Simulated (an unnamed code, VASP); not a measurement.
# RhCd3N3: results and run times by method

The system is a crystal of composition RhCd3N3. A relaxation of cell and atoms at the r²SCAN+rVV10 level (7 atoms, 4×8×4 k mesh) needed 2.3 min in the unnamed code, on 4 threads of an Arm Neoverse V1.

Starting cell: 7 atoms, space group Pm, edges of 5.701, 3.088 and 5.834 Å, angles of 90°, 77.7° and 90°, 14.34 Å³ per atom. Relaxation of cell and atoms, run with the unnamed code. Settings: plane waves to 500 eV with PAW; a 4×8×4 k mesh; no spin polarisation. r²SCAN+rVV10 took 2.3 min on 4 threads of an Arm Neoverse V1. Result: relaxed volume 14.37 Å³/atom, no gap.

Another cell: 7 atoms, edges of 5.728, 3.070 and 5.783 Å, angles of 90.1°, 77.4° and 90.1°, 14.18 Å³ per atom. Single point with forces and stress, run with VASP 6.6.1. Settings: plane waves to 700 eV with PAW (Cd_sv_GW, N, Rh_sv_GW); a 4×6×4 k mesh; no spin polarisation; PBEsol. Result: no gap, pressure −0.1 GPa, largest force 0.029 eV/Å.

The r²SCAN+rVV10 run was launched with `dft run input.yaml --threads 4 --pin off --max-ram 4608MiB --backend cpu --events-out ev --progress --plain --runs-dir out`.

Times are wall-clock times, each measured once on a shared host, where other jobs can slow it. The times of the unnamed code are those of a development build of December 2026. The results hold for the settings shown, and need not be converged.
